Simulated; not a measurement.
# What PBEsol and HSE06 cost for In32AlAs32

The system is a supercell of composition In32AlAs32. A run at the HSE06 level (65 atoms, 1×1×1 shifted k mesh) finished in 5.1 min, on one NVIDIA H100 GPU and 4 threads of an AMD EPYC 7R13 (Zen 3). Every run below took under ten minutes.

Cell: 65 atoms, edges of 12.175 Å, angles of 90°, 27.76 Å³ per atom. Single point with forces, populations and analysis of states, computed with an electronic-structure code. Settings: plane waves to 420 eV with PAW; a 1×1×1 shifted k mesh; spin-polarised; symmetry off. HSE06 took 5.1 min on one NVIDIA H100 GPU and 4 threads of an AMD EPYC 7R13 (Zen 3). Result: largest force 0.076 eV/Å.

At one k point in this cell, the results of HSE06 may be off.

Starting cell: 65 atoms, edges of 12.175 Å, angles of 90°, 27.76 Å³ per atom. Its atoms' positions may differ from those above. Relaxation of the atoms, run with an electronic-structure code. Further output: populations. Settings: plane waves to 420 eV with PAW; a 1×1×1 shifted k mesh; spin-polarised; symmetry off. PBEsol took 50 s on one NVIDIA H100 GPU and 4 threads of an AMD EPYC 7R13 (Zen 3). Result: gap 0.02 eV, net moment 0.43 μB.

The HSE06 run was launched with `dft run in.yaml --threads 4 --pin off --max-ram 61750MiB --runs-dir r --events-out ev --progress --plain --backend cuda --devices 0, --max-vram 37GiB`.

Each time is the wall time of a single run on a shared host, where other jobs can slow it. Other jobs may have used the GPU too. The times of the program are those of a development build of December 2026. With spin, its times can include a search for a lower state. Gaps lie between the cell's highest filled and lowest empty level on the k mesh. The results hold for the settings shown, and need not be converged.
